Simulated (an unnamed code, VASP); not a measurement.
# PtSnTe at 2 levels of theory: results, times and hardware

The system is a crystal of composition PtSnTe. A relaxation of cell and atoms at the r²SCAN+rVV10 level (6 atoms, 6×6×4 k mesh) needed 3.2 h in VASP, with 1 MPI rank on an Intel Xeon.

Starting cell: 6 atoms, space group Pmmn, edges of 4.061, 3.896 and 9.629 Å, angles of 90°, 25.39 Å³ per atom. Relaxation of cell and atoms, run with VASP 6.6.1. Settings: plane waves to 550 eV with PAW (Pt, Sn_d, Te); a 6×6×4 k mesh; no spin polarisation. r²SCAN+rVV10 took 3.2 h with 1 MPI rank on an Intel Xeon. Result: relaxed volume 26.41 Å³/atom, no gap.

The time of r²SCAN+rVV10 includes a first relaxation with PBE, which took 36 min.

Starting cell: 6 atoms, space group P1, edges of 4.005, 3.916 and 9.679 Å, angles of 90.2°, 91.4° and 90.4°, 25.29 Å³ per atom. Relaxation of cell and atoms, computed with the unnamed code. Further output: fields on a grid. Settings: plane waves to 420 eV with PAW; a 4×4×2 k mesh; no spin polarisation; PBEsol. Result: relaxed volume 25.25 Å³/atom, no gap.

Each step of the r²SCAN+rVV10 run was launched with `mpirun -np 1 vasp_std > vasp.out`.

Each time is the wall time of a single run on a shared host, where other jobs can slow it. The unnamed code was a development build of December 2026. The results hold for the settings shown, and need not be converged.
